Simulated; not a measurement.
# Timings for C5H5BBrP: r²SCAN, CCSD(T) and more

C5H5BBrP (SMILES Bc1pcccc1Br) has 13 atoms, and is taken here as neutral and with spin multiplicity 1. A run at the CCSD(T)/def2-SVP level (159 basis functions) finished in 31 s, on 2 threads of an Intel Xeon 6975P-C (Granite Rapids).

Neighbour distances include: C–Br 1.92 Å, C–P 1.75 to 1.78 Å, C–C 1.40 to 1.42 Å, B–C 1.55 Å. Single points, run with an electronic-structure code. Each run used 2 threads of an Intel Xeon 6975P-C (Granite Rapids).
- MP2 (def2-TZVPP, 346 functions; 20 frozen orbitals): 18 s; energy −3131.44449 hartree, correlation energy −1.30928 hartree
- CCSD(T) (def2-SVP, 159 functions; 20 frozen orbitals): 31 s; energy −3130.63620 hartree, correlation energy −1.16984 hartree

No ratio is drawn from the two times, since the runs differ in settings.

Another geometry was used too. Neighbour distances include: C–Br 1.93 Å, C–P 1.73 to 1.77 Å, C–C 1.38 to 1.39 Å, B–C 1.55 Å. Single point, run with an electronic-structure code. Settings: def2-SVP (159 functions); no search from other starts. r²SCAN-D4 took 2.3 s on 2 threads of an Intel Xeon 6975P-C (Granite Rapids). Result: energy −3133.12605 hartree, HOMO–LUMO gap 3.25 eV.

The CCSD(T)/def2-SVP run was launched with `dft run input.yaml --threads 2 --pin off --max-ram 5220MiB --events-out events.jsonl --progress --plain --runs-dir runs`.

Each time is the wall time of a single run on a host shared with other jobs, which makes it rough. The program was a development build of December 2026, and later builds may differ in speed. Unless noted, its times include a search for a lower state from other starts. Results belong to these settings; their convergence is not shown here.
